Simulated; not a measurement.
# Si62Te2: results and run times by method

The system is a supercell of composition Si62Te2 with a charge of +2 per cell. A relaxation of the atoms at the r²SCAN level (64 atoms, 2×2×2 shifted k mesh) took 7.7 min, on 8 threads of an Intel Xeon 6975P-C (Granite Rapids). Every run below took under ten minutes.

Starting cell: 64 atoms, edges of 10.888 Å, angles of 90°, 20.17 Å³ per atom. Relaxation of the atoms, computed with an electronic-structure code. Settings: plane waves to 500 eV with PAW; a 2×2×2 shifted k mesh; no spin polarisation. r²SCAN took 7.7 min on 8 threads of an Intel Xeon 6975P-C (Granite Rapids). Result: gap 1.19 eV.

Another structure of this composition, at the start: 64 atoms, edges of 10.939 Å, angles of 90°, 20.46 Å³ per atom. Relaxation of the atoms, run with an electronic-structure code. Settings: plane waves to 420 eV with PAW; a 2×2×2 shifted k mesh; no spin polarisation. PBE took 3.0 min on 8 threads of an Intel Xeon 6975P-C (Granite Rapids). Result: gap 1.03 eV.

The r²SCAN run was launched with `dft run input.yaml --threads 8 --pin off --max-ram 16384MiB --backend cpu --events-out ev --progress --plain --runs-dir out`.

Times are wall-clock times, each measured once on a shared host, where other jobs can slow it. The program was a development build of December 2026, and later builds may differ in speed. Gaps lie between the cell's highest filled and lowest empty level on the k mesh. Results belong to these settings; their convergence is not shown here.
